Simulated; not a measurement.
# The cost of calculations on CeGa3

The system is a crystal of composition CeGa3. A run at the r²SCAN level (4 atoms, 8×8×8 k mesh) needed 3.5 min, on 2 threads of an Arm Neoverse V1.

Cell: 4 atoms, space group Pm-3m, edges of 4.356 Å, angles of 90°, 20.66 Å³ per atom. Single points with forces and stress, run with an electronic-structure code. Settings: an 8×8×8 k mesh. Each run used 2 threads of an Arm Neoverse V1.

| Method | Basis | Gap (eV) | Pressure (GPa) | Net moment (μB) | Wall time | Notes |
| --- | --- | --- | --- | --- | --- | --- |
| PBE | PAW, 420 eV | none | −0.2 | – | 3.1 s | no spin polarisation |
| r²SCAN | PAW, 500 eV | none | −1.0 | 0.78 | 3.5 min | spin-polarised; also populations and fields on a grid |

No ratio is drawn from the two times, since the runs differ in settings.

The r²SCAN run was launched with `dft run input.yaml --threads 2 --pin off --max-ram 2662MiB --backend cpu --events-out ev --progress --plain --runs-dir out`.

Each time is the wall time of a single run on a shared host, where other jobs can slow it. The times of the program are those of a development build of December 2026. With spin, its times can include a search for a lower state. Some runs may not have reached the lowest state. The results hold for the settings shown, and need not be converged.
